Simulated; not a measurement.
# The cost of calculations on CCrO

CCrO has 3 atoms, and is taken here with a charge of +1 and with spin multiplicity 6, which need not be its ground state. A geometry optimisation at the PBE0/def2-TZVP level (107 basis functions) took 6.5 s, on 16 threads of an AMD EPYC 7R43 (Zen 3).

Neighbour distances at the start: Cr–C 2.17 Å, C–O 1.18 Å. Geometry optimisations, run with an electronic-structure code. Settings: unrestricted.
- PBE (def2-SVP, 59 functions): 5.2 s on 16 threads of an Intel Xeon at 2.5 GHz (Skylake/Cascade Lake); energy −1156.94417 hartree
- PBE0 (def2-TZVP, 107 functions): 6.5 s on 16 threads of an AMD EPYC 7R43 (Zen 3); energy −1157.24291 hartree

No cost ratio is given, since the runs differ in hardware and settings.

The PBE0/def2-TZVP run was launched with `dft run input.yaml --threads 16 --pin off --max-ram 49152MiB --backend cpu --events-out ev --progress --plain --runs-dir out`.

Each time is the wall time of a single run on a shared host, where other jobs can slow it. The times of the program are those of a development build of December 2026. Unless noted, its times include a search for a lower state from other starts. The results hold for the settings shown, and need not be converged.
